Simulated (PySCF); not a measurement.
The cost of calculations on C6H6N2

C6H6N2 (SMILES C=NCC#CCC#N) has 14 atoms, and is taken here as neutral and with spin multiplicity 1. An NMR calculation at the PBE0/pcSseg-1 level (166 basis functions) needed 18 s in PySCF, on 1 thread of an Intel Xeon Platinum 8488C (Sapphire Rapids). Every run below took under a minute.

Neighbour distances: C–N 1.14 to 1.44 Å, C–C 1.20 to 1.45 Å, C–H 1.08 to 1.10 Å. NMR calculations with field gradients, computed with PySCF 2.14.0 (with in-house routines). Settings: pcSseg-1 (166 functions); density fitting.

Method  Mean C shielding (ppm)  Mean H shielding (ppm)  HOMO–LUMO gap (eV)  Wall time  Hardware                                               Notes
B97-D   99.2                    26.47                   4.61                18 s       1 thread, Arm Neoverse V1                              continuum solvent, acetone; also a triplet excitation
PBE0    102.0                   26.63                   6.99                18 s       1 thread, Intel Xeon Platinum 8488C (Sapphire Rapids)

No cost ratio is given, since the runs differ in hardware and settings.

Each time is the wall time of a single run on a shared host, where other jobs can slow it. Results belong to these settings; their convergence is not shown here.
